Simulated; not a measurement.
# C2H8BClSi at 2 levels of theory: results, times and hardware

C2H8BClSi (SMILES BC[SiH2]CCl) has 13 atoms, and is taken here as neutral and with spin multiplicity 1. A run at the r²SCAN-D4/def2-SVP level (118 basis functions) finished in 1.2 s, on 2 threads of an Intel Xeon 6975P-C (Granite Rapids). Every run below took under ten seconds.

Neighbour distances include: C–Cl 1.79 Å, Si–C 1.91 to 1.92 Å, B–C 1.55 Å, Si–H 1.46 to 1.47 Å. Single points, run with an electronic-structure code. Each run used 2 threads of an Intel Xeon 6975P-C (Granite Rapids).

| Method | Basis | Energy (hartree) | HOMO–LUMO gap (eV) | Wall time | Notes |
| --- | --- | --- | --- | --- | --- |
| r²SCAN-D4 | def2-SVP (118 functions) | −855.11087 | 4.94 | 1.2 s | no search from other starts |
| HF | STO-3G (41 functions) | −844.04498 | – | 0.16 s |  |

No ratio is drawn from the two times, since the runs differ in settings.

The r²SCAN-D4/def2-SVP run was launched with `dft run input.yaml --threads 2 --pin off --max-ram 5220MiB --events-out events.jsonl --progress --plain --runs-dir runs`.

Times are wall-clock times, each measured once on a host shared with other jobs, which makes it rough. The program was a development build of December 2026, and later builds may differ in speed. Unless noted, its times include a search for a lower state from other starts. The results hold for the settings shown, and need not be converged.
